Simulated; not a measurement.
# Timings for SiH3S2O: PBE, CCSD(T) and more

SiH3S2O has 7 atoms, and is taken here with a charge of +1 and with spin multiplicity 1. A run at the CCSD(T)/def2-TZVPP level (199 basis functions) took 90 s, on 2 threads of an Arm Neoverse V1. Every run below took under five minutes.

Neighbour distances include: Si–S 1.90 Å, S–O 1.74 Å, Si–O 1.80 Å, S–H 1.35 Å. Single points, computed with an electronic-structure code. Settings: def2-TZVPP (199 functions). Each one ran with 2 threads of an Arm Neoverse V1.

| Method | Energy (hartree) | Correlation energy (hartree) | HOMO–LUMO gap (eV) | Wall time | Notes |
| --- | --- | --- | --- | --- | --- |
| PBE-D4 | −1162.11710 | – | – | 3.3 s |  |
| r²SCAN-D4 | −1162.55852 | – | – | 7.0 s |  |
| B3LYP-D4 | −1162.74243 | – | – | 4.7 s |  |
| PBE0-D4 | −1162.19969 | – | 4.81 | 5.5 s |  |
| ωB97M-V | −1162.59365 | – | – | 16 s |  |
| CCSD(T) | −1161.15889 | −0.76276 | – | 90 s | 16 frozen orbitals |

At the same numerical settings on the same kind of machine, r²SCAN-D4 took about 2.1 times as long as PBE-D4, ωB97M-V about 4.7 times and CCSD(T) about 27 times.

The CCSD(T) run was launched with `dft run in.yaml --threads 2 --pin off --events-out ev --progress --plain --max-ram 4352MiB`.

Times are wall-clock times, each measured once on a host shared with other jobs, which makes it rough. The program was a development build of December 2026, and later builds may differ in speed. Unless noted, its times include a search for a lower state from other starts. The results hold for the settings shown, and need not be converged.
